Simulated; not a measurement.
# The cost of calculations on C5H5NOSe

C5H5NOSe (SMILES Cc1[se]cnc1C=O) has 13 atoms, and is taken here as neutral and with spin multiplicity 1. A run at the CCSD(T)/def2-SVP level (155 basis functions) finished in 65 s, on 4 threads of an Arm Neoverse V1.

Neighbour distances include: C–Se 1.87 to 1.91 Å, C–O 1.22 Å, C–N 1.30 to 1.38 Å, C–C 1.40 to 1.49 Å. Single points, computed with an electronic-structure code. Each run used 4 threads of an Arm Neoverse V1.

| Method | Basis | Energy (hartree) | Correlation energy (hartree) | Wall time | Notes |
| --- | --- | --- | --- | --- | --- |
| MP2 | def2-TZVPP (335 functions) | −2722.99488 | −1.50413 | 15 s | 16 frozen orbitals |
| CCSD(T) | def2-SVP (155 functions) | −2722.15022 | −1.32354 | 65 s | 16 frozen orbitals |

No cost ratio is given, since the runs differ in settings.

Another geometry was used too. Neighbour distances include: C–Se 1.87 to 1.90 Å, C–O 1.21 Å, C–N 1.27 to 1.36 Å, C–C 1.38 to 1.48 Å. Single point, run with an electronic-structure code. Settings: def2-SVP (155 functions); no search from other starts. r²SCAN-D4 took 2.2 s on 4 threads of an Arm Neoverse V1. Result: energy −2724.33890 hartree.

The CCSD(T)/def2-SVP run was launched with `dft run input.yaml --threads 4 --pin off --max-ram 7830MiB --events-out events.jsonl --progress --plain --runs-dir runs`.

Times are wall-clock times, each measured once on a shared host, where other jobs can slow it. The times of the program are those of a development build of December 2026. Unless noted, its times include a search for a lower state from other starts. The results hold for the settings shown, and need not be converged.
